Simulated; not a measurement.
# C3H9InOSi2 at 9 levels of theory: results, times and hardware

C3H9InOSi2 has 16 atoms, and is taken here with a charge of +1 and with spin multiplicity 2. A run at the CCSD(T)/def2-TZVPP level (384 basis functions) took 3.5 min, on one NVIDIA H100 GPU and 2 threads of an AMD EPYC 7R13 (Zen 3). Every run below took under five minutes.

Neighbour distances include: In–C 2.26 Å, Si–O 1.64 Å, Si–C 1.88 Å, C–O 1.45 Å. Single points, run with an electronic-structure code. Settings: unrestricted.

| Method | Basis | Energy (hartree) | Correlation energy (hartree) | Wall time | Hardware | Notes |
| --- | --- | --- | --- | --- | --- | --- |
| PBE-D4 | def2-TZVPP (384 functions) | −963.25533 | – | 5.0 s | 1 × NVIDIA H100 + 2 threads, AMD EPYC 7R13 (Zen 3) | core potential |
| r²SCAN-D4 | def2-TZVPP (384 functions) | −963.69959 | – | 6.0 s | 1 × NVIDIA H100 + 2 threads, AMD EPYC 7R13 (Zen 3) | core potential |
| B3LYP-D4 | def2-TZVPP (384 functions) | −963.92647 | – | 4.4 s | 1 × NVIDIA H100 + 2 threads, AMD EPYC 7R13 (Zen 3) | core potential |
| PBE0-D4 | def2-TZVPP (384 functions) | −963.31729 | – | 8.0 s | 1 × NVIDIA H100 + 2 threads, AMD EPYC 7R13 (Zen 3) | core potential |
| ωB97M-V | def2-TZVPP (384 functions) | −963.59974 | – | 11 s | 1 × NVIDIA H100 + 2 threads, AMD EPYC 7R13 (Zen 3) | core potential |
| B2PLYP | def2-TZVPP (384 functions) | −963.16639 | – | 9.0 s | 1 × NVIDIA H100 + 2 threads, AMD EPYC 7R13 (Zen 3) | 18 frozen orbitals; core potential |
| MP2 | def2-QZVPP (720 functions) | −962.00896 | −1.45810 | 11 s | 1 × NVIDIA H100 + 2 threads, AMD EPYC 7R13 (Zen 3) | 18 frozen orbitals; core potential |
| RPA@HF | STO-3G (74 functions) | −6445.51193 | −0.39310 | 7.0 s | 2 threads, AMD EPYC 7R13 (Zen 3) | 32 frozen orbitals |
| CCSD(T) | def2-TZVPP (384 functions) | −961.84891 | −1.32665 | 3.5 min | 1 × NVIDIA H100 + 2 threads, AMD EPYC 7R13 (Zen 3) | 18 frozen orbitals; core potential |

No ratio to PBE-D4/def2-TZVPP is drawn for the higher levels, because of different hardware or settings or searches for a lower state. ⟨S²⟩ of the unrestricted determinant reaches 1.01, against 0.75 for a pure spin state. A busy host probably lengthened the run of PBE0-D4/def2-TZVPP.

The CCSD(T)/def2-TZVPP run was launched with `dft run in.yaml --threads 2 --pin off --events-out ev --progress --plain --max-ram 22528MiB --backend cuda --devices 0, --max-vram 18GiB`.

Times are wall-clock times, each measured once on a shared host, where other jobs can slow it. Other jobs may have used the GPU too. The program was a development build of December 2026, and later builds may differ in speed. Unless noted, its times include a search for a lower state from other starts. The results hold for the settings shown, and need not be converged.
